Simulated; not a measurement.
# The cost of calculations on CdZn5O6

The system is a crystal of composition CdZn5O6. A run at the r²SCAN level (12 atoms, 12×12×4 k mesh) needed 9.1 min, on 1 thread of an Intel Xeon at 2.5 GHz (Skylake/Cascade Lake). Every run below took under ten minutes.

Cell: 12 atoms, space group P-3m1, edges of 3.107, 3.107 and 15.327 Å, angles of 90°, 90° and 120°, 10.67 Å³ per atom. Single points with forces, stress, bands on a path, DOS and populations, computed with an electronic-structure code. Settings: a 12×12×4 k mesh; no spin polarisation. Hardware for each run: 1 thread of an Intel Xeon at 2.5 GHz (Skylake/Cascade Lake).
- PBE (plane waves to 420 eV with PAW; also fields on a grid): 6.1 min; gap 0.36 eV, pressure 0.0 GPa, largest force 0.004 eV/Å
- PBEsol (plane waves to 420 eV with PAW; also fields on a grid): 6.2 min; gap 0.28 eV, pressure −7.4 GPa, largest force 0.008 eV/Å
- r²SCAN (plane waves to 500 eV with PAW): 9.1 min; gap 0.91 eV, pressure −7.1 GPa, largest force 0.043 eV/Å

No ratio to PBE is drawn for r²SCAN, since the runs differ in settings.

The r²SCAN run was launched with `dft run input.yaml --threads 1 --pin off --max-ram 2560MiB --backend cpu --events-out ev --progress --plain --runs-dir out`.

Each time is the wall time of a single run on a host shared with other jobs, which makes it rough. The times of the program are those of a development build of December 2026. Gaps are read on the k mesh, which can miss the band edges. The results hold for the settings shown, and need not be converged.
